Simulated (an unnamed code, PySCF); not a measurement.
# What PBE and CCSD(T) cost for AlHF

AlHF has 3 atoms, and is taken here with a charge of +1 and with spin multiplicity 1. A run at the CCSD(T)/def2-QZVPP level (157 basis functions) needed 15 s in the unnamed code, on 1 thread of an Arm Neoverse N1.

Neighbour distances: Al–F 1.66 Å, Al–H 1.61 Å. Single points, run with the unnamed code.

| Method | Basis | Energy (hartree) | Correlation energy (hartree) | HOMO–LUMO gap (eV) | Wall time | Hardware | Notes |
| --- | --- | --- | --- | --- | --- | --- | --- |
| PBE | cc-pVDZ (37 functions) | −342.33788 | – | 4.03 | 0.34 s | 1 thread, AMD EPYC 7R13 (Zen 3) |  |
| r²SCAN | cc-pVDZ (37 functions) | −342.49958 | – | – | 0.74 s | 1 thread, AMD EPYC 7R13 (Zen 3) |  |
| HF | cc-pVDZ (37 functions) | −341.65923 | – | – | 0.31 s | 1 thread, AMD EPYC 7R13 (Zen 3) | unrestricted |
| B3LYP | cc-pVDZ (37 functions) | −342.59115 | – | – | 0.43 s | 1 thread, AMD EPYC 7R13 (Zen 3) |  |
| PBE0 | cc-pVDZ (37 functions) | −342.35707 | – | 6.35 | 0.41 s | 1 thread, AMD EPYC 7R13 (Zen 3) |  |
| ωB97M-V | cc-pVDZ (37 functions) | −342.53240 | – | 10.54 | 1.4 s | 1 thread, AMD EPYC 7R13 (Zen 3) |  |
| B2PLYP | cc-pVDZ (37 functions) | −342.38423 | – | – | 0.67 s | 1 thread, AMD EPYC 7R13 (Zen 3) | 6 frozen orbitals |
| RPA@PBE | cc-pVDZ (37 functions) | −342.01924 | −0.38354 | – | 0.61 s | 1 thread, AMD EPYC 7R13 (Zen 3) | 6 frozen orbitals |
| CCSD(T) | cc-pVDZ (37 functions) | −341.91580 | −0.25658 | – | 0.34 s | 1 thread, AMD EPYC 7R13 (Zen 3) | 6 frozen orbitals |
| CCSD(T) | def2-QZVPP (157 functions) | −342.08812 | −0.35708 | – | 15 s | 1 thread, Arm Neoverse N1 | 6 frozen orbitals |
| BCCD(T) | cc-pVDZ (37 functions) | −341.91599 | −0.25676 | – | 0.46 s | 1 thread, AMD EPYC 7R13 (Zen 3) | 6 frozen orbitals |
| CCSDT(Q) | cc-pVDZ (37 functions) | −341.91686 | −0.25763 | – | 2.8 s | 1 thread, AMD EPYC 7R13 (Zen 3) | 6 frozen orbitals |
| CCSDTQ | cc-pVDZ (37 functions) | −341.91675 | −0.25752 | – | 12 s | 1 × NVIDIA H100 + 2 threads, AMD EPYC 7R13 (Zen 3) | 6 frozen orbitals |
| full CI | 6-31G (24 functions) | −341.77000 | – | – | 10 s | 1 × NVIDIA H100 + 2 threads, AMD EPYC 7R13 (Zen 3) | 6 frozen orbitals |

With matching settings and hardware, CCSDT(Q)/cc-pVDZ took about 1.9 times as long as ωB97M-V/cc-pVDZ. No ratio to ωB97M-V/cc-pVDZ is drawn for the other higher levels, because of different hardware or settings or a very short run. CCSDTQ/cc-pVDZ lies 0.95 millihartree below CCSD(T)/cc-pVDZ.

Neighbour distances: Al–F 1.66 Å, Al–H 1.61 Å. Single points, computed with PySCF 2.14.0. Settings: STO-3G (15 functions). Hardware for each run: 1 thread of an Arm Neoverse N1.

| Method | Energy (hartree) | Correlation energy (hartree) | HOMO–LUMO gap (eV) | Notes |
| --- | --- | --- | --- | --- |
| PBE | −338.03352 | – | 3.40 |  |
| r²SCAN | −338.22175 | – | 3.81 |  |
| PBE0 | −338.07708 | – | 5.99 |  |
| B2PLYP | −338.04404 | – | – | 6 frozen orbitals |
| MP2 | −337.48647 | −0.06068 | – | 6 frozen orbitals |
| CISD | −337.50473 | −0.07894 | – | 6 frozen orbitals |
| CCSD(T) | −337.51330 | −0.08751 | – | 6 frozen orbitals |
| CCSDT | −337.51420 | −0.08841 | – | 6 frozen orbitals |

No ratio to PBE is drawn for the higher levels, because of a very short run. CCSDT lies 0.90 millihartree below CCSD(T).

The CCSD(T)/def2-QZVPP run was launched with `dft run in.yaml --threads 1 --pin off --events-out ev --progress --plain --max-ram 2393MiB`.

Each time is the wall time of a single run on a shared host, where other jobs can slow it. Other jobs may have used the GPU too. The unnamed code was a development build of December 2026, and later builds may differ in speed. Unless noted, its times include a search for a lower state from other starts. Results belong to these settings; their convergence is not shown here.
